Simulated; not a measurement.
# What PBE and HSE06 cost for CdZn3Se4

The system is a crystal of composition CdZn3Se4. A run at the HSE06 level (8 atoms, 4×2×2 k mesh) finished in 2.2 min, on 4 threads of an Arm Neoverse V1. Every run below took under five minutes.

Cell: 8 atoms, space group Amm2, edges of 4.079, 7.097 and 7.097 Å, angles of 70.4°, 90° and 90°, 24.20 Å³ per atom. Single points with forces, stress and bands on a path, run with an electronic-structure code. Settings: no spin polarisation. Each one ran with 4 threads of an Arm Neoverse V1.

| Method | Basis | k mesh | Gap (eV) | Pressure (GPa) | Largest force (eV/Å) | Wall time |
| --- | --- | --- | --- | --- | --- | --- |
| PBE | PAW, 420 eV | 6×4×4 | 0.93 | 1.9 | 0.032 | 37 s |
| r²SCAN | PAW, 500 eV | 6×4×4 | 1.47 | 0.0 | 0.002 | 30 s |
| HSE06 | PAW, 420 eV | 4×2×2 | 2.00 | 1.0 | 0.078 | 2.2 min |
| PBE0 | PAW, 420 eV | 4×2×2 | 2.65 | 0.8 | 0.077 | 2.2 min |

No ratio to PBE is drawn for r²SCAN, HSE06 or PBE0, since the runs differ in settings.

Starting cell: 8 atoms, space group Amm2, edges of 4.128, 7.175 and 7.175 Å, angles of 70.4°, 90° and 90°, 25.04 Å³ per atom. Relaxation of cell and atoms, run with an electronic-structure code. Settings: plane waves to 500 eV with PAW; a 6×4×4 k mesh; no spin polarisation. r²SCAN took 92 s on 4 threads of an Arm Neoverse V1. Result: relaxed volume 24.20 Å³/atom, gap 1.47 eV.

The HSE06 run was launched with `dft run input.yaml --threads 4 --pin off --max-ram 5529MiB --backend cpu --events-out ev --progress --plain --runs-dir out`.

Each time is the wall time of a single run on a host shared with other jobs, which makes it rough. The program was a development build of December 2026, and later builds may differ in speed. Gaps are read on the k mesh, which can miss the band edges. The results hold for the settings shown, and need not be converged.
